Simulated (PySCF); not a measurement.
# HfNH6S3 at 2 levels of theory: results, times and hardware

HfNH6S3 has 11 atoms, and is taken here with a charge of +1 and with spin multiplicity 1. A run at the CAM-B3LYP level (130 basis functions) took 18 s in PySCF, on 4 threads of an Intel Xeon at 2.5 GHz (Skylake/Cascade Lake), building on an earlier run.

Neighbour distances: Hf–S 2.39 to 2.40 Å, Hf–N 2.29 Å, S–H 1.36 Å, N–H 1.03 Å. Single points with forces, run with PySCF 2.14.0. Settings: Hf def2-SVP with ECP60, S def2-SVP, H def2-SVP, N def2-SVP (130 functions); density fitting; started from an earlier run. Each one ran with 4 threads of an Intel Xeon at 2.5 GHz (Skylake/Cascade Lake).
- BP86: 15 s; energy −1300.69047 hartree, HOMO–LUMO gap 3.97 eV
- CAM-B3LYP: 18 s; energy −1300.42047 hartree, HOMO–LUMO gap 8.28 eV

No ratio is drawn from the two times, because of a start from an earlier run.

The CAM-B3LYP run was launched with `OMP_NUM_THREADS=4 python run.py`.

Times are wall-clock times, each measured once on a shared host, where other jobs can slow it. The results hold for the settings shown, and need not be converged.
